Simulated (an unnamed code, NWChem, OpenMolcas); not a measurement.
# How long does CCSD(T) take for CH5BOSi?

CH5BOSi (SMILES B[SiH2]C=O) has 9 atoms, and is taken here as neutral and with spin multiplicity 1. A run at the CCSD(T)/def2-TZVPP level (205 basis functions) needed 74 s in the unnamed code, on 2 threads of an Arm Neoverse V1.

Neighbour distances include: Si–C 1.93 Å, B–Si 2.01 Å, C–O 1.20 Å, Si–H 1.48 to 1.49 Å. Single points, computed with the unnamed code.

| Method | Basis | Energy (hartree) | Correlation energy (hartree) | HOMO–LUMO gap (eV) | Dipole (D) | Wall time | Hardware | Notes |
| --- | --- | --- | --- | --- | --- | --- | --- | --- |
| LDA | def2-TZVPP (205 functions) | −428.28710 | – | 1.87 | – | 1.4 s | 2 threads, Arm Neoverse V1 |  |
| revPBE-D4 | def2-TZVPP (205 functions) | −430.58919 | – | 2.02 | – | 2.3 s | 2 threads, Arm Neoverse V1 |  |
| B97M-V | def2-TZVPP (205 functions) | −430.58469 | – | 2.48 | – | 12 s | 2 threads, Arm Neoverse V1 |  |
| r²SCAN-D4 | def2-TZVPP (205 functions) | −430.56264 | – | 2.45 | 2.12 | 5.5 s | 2 threads, Arm Neoverse V1 | also forces |
| HF | def2-SVP (85 functions) | −428.99241 | – | 11.36 | – | 2.3 s | 1 thread, Arm Neoverse V2 |  |
| HSE06-D4 | def2-TZVPP (205 functions) | −430.36781 | – | 3.44 | – | 3.1 s | 2 threads, Arm Neoverse V1 |  |
| LC-ωPBE | def2-TZVPP (205 functions) | −430.48023 | – | 9.14 | – | 3.0 s | 2 threads, Arm Neoverse V1 |  |
| PBE0-D4 | def2-TZVPP (205 functions) | −430.38251 | – | 4.22 | – | 2.9 s | 2 threads, Arm Neoverse V1 |  |
| B2PLYP | def2-TZVPP (205 functions) | −430.43694 | – | – | – | 6.0 s | 2 threads, Arm Neoverse V1 | 8 frozen orbitals |
| MP2 | def2-QZVPP (391 functions) | −429.92572 | −0.64857 | – | – | 21 s | 2 threads, Arm Neoverse V1 | 8 frozen orbitals |
| RPA@PBE | def2-TZVPP (205 functions) | −430.25773 | −1.05439 | – | – | 6.0 s | 2 threads, Arm Neoverse V1 | 8 frozen orbitals |
| CCSD(T) | def2-TZVPP (205 functions) | −429.93557 | −0.67387 | – | – | 74 s | 2 threads, Arm Neoverse V1 | 8 frozen orbitals |

On like hardware and at like settings, B2PLYP/def2-TZVPP took about 4.3 times as long as LDA/def2-TZVPP, RPA@PBE/def2-TZVPP about 4.3 times and CCSD(T)/def2-TZVPP about 53 times. No ratio to LDA/def2-TZVPP is drawn for r²SCAN-D4/def2-TZVPP or MP2/def2-QZVPP, since the runs differ in settings.

The geometry is the same as above. Single points, computed with OpenMolcas 26.06. Settings: def2-SVP (85 functions). Each one ran with 1 thread of an Arm Neoverse V1.

| Method | Energy (hartree) | Correlation energy (hartree) | HOMO–LUMO gap (eV) | Dipole (D) | Notes |
| --- | --- | --- | --- | --- | --- |
| PBE | −430.07401 | – | 1.90 | 1.72 | also forces |
| r²SCAN | −430.29326 | – | 2.39 | 2.05 | also forces |
| HF | −428.99241 | – | 11.36 | 2.93 | also forces |
| B3LYP | −430.43300 | – | 3.73 | 2.15 | also forces |
| B2PLYP | −430.13103 | – | – | – | 8 frozen orbitals |
| MP2 | −429.47847 | −0.48606 | – | – | 8 frozen orbitals |
| CCSD(T) | −429.54396 | −0.55155 | – | – | 8 frozen orbitals |

MP2 gives 88 % of the correlation energy of CCSD(T).

The geometry is the same as above. Single points, run with NWChem 7.3.0. Settings: def2-SVP (85 functions). Hardware for each run: 1 thread of an AMD EPYC 7571.

| Method | Energy (hartree) | Correlation energy (hartree) | HOMO–LUMO gap (eV) | Dipole (D) | Notes |
| --- | --- | --- | --- | --- | --- |
| PBE | −430.07402 | – | – | – | also forces |
| HF | −428.99241 | – | 11.36 | 2.93 | also forces |
| B3LYP | −430.43300 | – | 3.73 | 2.15 | also forces |
| MP2 | −429.47847 | −0.48606 | – | – | 8 frozen orbitals; also forces |
| CCSD(T) | −429.54396 | −0.55155 | – | – | 8 frozen orbitals |

At the same numerical settings on the same kind of machine, B3LYP took about as long as PBE. No ratio to PBE is drawn for MP2 or CCSD(T), since the runs differ in settings. MP2 gives 88 % of the correlation energy of CCSD(T).

Neighbour distances at the start include: Si–C 1.98 Å, B–Si 2.00 Å, C–O 1.21 Å, Si–H 1.50 to 1.51 Å. Geometry optimisations, computed with the unnamed code.

| Method | Basis | Energy (hartree) | Dipole (D) | Wall time | Hardware |
| --- | --- | --- | --- | --- | --- |
| r²SCAN-D4 | def2-SVP (85 functions) | −430.29549 | 1.89 | 83 s | 1 thread, Arm Neoverse V2 |
| PBE0-D4 | def2-TZVP (160 functions) | −430.38144 | 2.31 | 95 s | 2 threads, Arm Neoverse V1 |

No cost ratio is given, since the runs differ in hardware and settings.

The CCSD(T)/def2-TZVPP run was launched with `dft run in.yaml --threads 2 --pin off --events-out ev --progress --plain --max-ram 4352MiB`.

Each time is the wall time of a single run on a shared host, where other jobs can slow it. The unnamed code was a development build of December 2026, and later builds may differ in speed. Unless noted, its times include a search for a lower state from other starts. The results hold for the settings shown, and need not be converged.
